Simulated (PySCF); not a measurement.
What BLYP and CAM-B3LYP cost for C2AuN2

C2AuN2 has 5 atoms, and is taken here with a charge of −1 and with spin multiplicity 1. A run at the CAM-B3LYP level (88 basis functions) needed 8.5 s in PySCF, on 2 threads of an Intel Xeon Platinum 8375C (Ice Lake), building on an earlier run.

Neighbour distances: Au–C 2.02 Å, C–N 1.17 Å. Single points with forces, computed with PySCF 2.14.0. Settings: Au def2-SVP with ECP60, C def2-SVP, N def2-SVP (88 functions); density fitting; started from an earlier run. Each run used 2 threads of an Intel Xeon Platinum 8375C (Ice Lake).

Method     Energy (hartree)  HOMO–LUMO gap (eV)  Wall time
BLYP       −321.35588        5.33                7.3 s
revPBE     −321.45330        5.41                7.9 s
CAM-B3LYP  −321.27704        9.42                8.5 s
TPSSh      −321.37701        6.32                10 s

No ratio to BLYP is drawn for CAM-B3LYP or TPSSh, because of a start from an earlier run.

The CAM-B3LYP run was launched with:
    OMP_NUM_THREADS=2 python run.py

Each time is the wall time of a single run on a shared host, where other jobs can slow it. The results hold for the settings shown, and need not be converged.
